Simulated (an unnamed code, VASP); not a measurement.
# The cost of calculations on Ga16As15

The system is a supercell of composition Ga16As15 with a charge of +3 per cell. A run at the r²SCANh level (31 atoms, 1×1×1 k mesh) needed 4.4 min in VASP, on one NVIDIA H100 GPU and 1 MPI rank on an AMD EPYC 7R13 (Zen 3).

Cell: 31 atoms, edges of 9.812 Å, angles of 109.5°, 23.46 Å³ per atom. Single points with forces and stress, computed with VASP 6.6.1. Settings: a 1×1×1 k mesh; no spin polarisation.

| Method | Basis | Largest force (eV/Å) | Wall time | Hardware | Notes |
| --- | --- | --- | --- | --- | --- |
| PBE | PAW (As, Ga_d), 400 eV | 0.025 | 98 s | 1 MPI rank, Intel Xeon |  |
| r²SCANh | PAW (As, Ga_d), 440 eV | 0.259 | 4.4 min | 1 × NVIDIA H100 + 1 MPI rank, AMD EPYC 7R13 (Zen 3) | PRECFOCK = Fast; also fields on a grid |

No cost ratio is given, since the runs differ in hardware and settings. The time of r²SCANh includes a first step with PBE, which took 50 s.

Cell: 31 atoms, edges of 9.812 Å, angles of 109.5°, 23.46 Å³ per atom. Its atoms' positions may differ from those above. Single points with forces, run with the unnamed code. Settings: a 1×1×1 shifted k mesh; no spin polarisation. Each run used one NVIDIA H100 GPU and 2 threads of an AMD EPYC 7R13 (Zen 3).

| Method | Basis | Gap (eV) | Largest force (eV/Å) |
| --- | --- | --- | --- |
| LDA | PAW (an earlier set), 420 eV | 0.05 | 0.248 |
| r²SCAN | PAW (an earlier set), 500 eV | 0.06 | 0.242 |

Each step of the r²SCANh run was launched with `mpirun -np 1 vasp_gam > vasp.out`.

Each time is the wall time of a single run on a shared host, where other jobs can slow it. Other jobs may have used the GPU too. Gaps lie between the cell's highest filled and lowest empty level on the k mesh. The 1×1×1 mesh is coarse, and a denser one would cost more. Results belong to these settings; their convergence is not shown here.
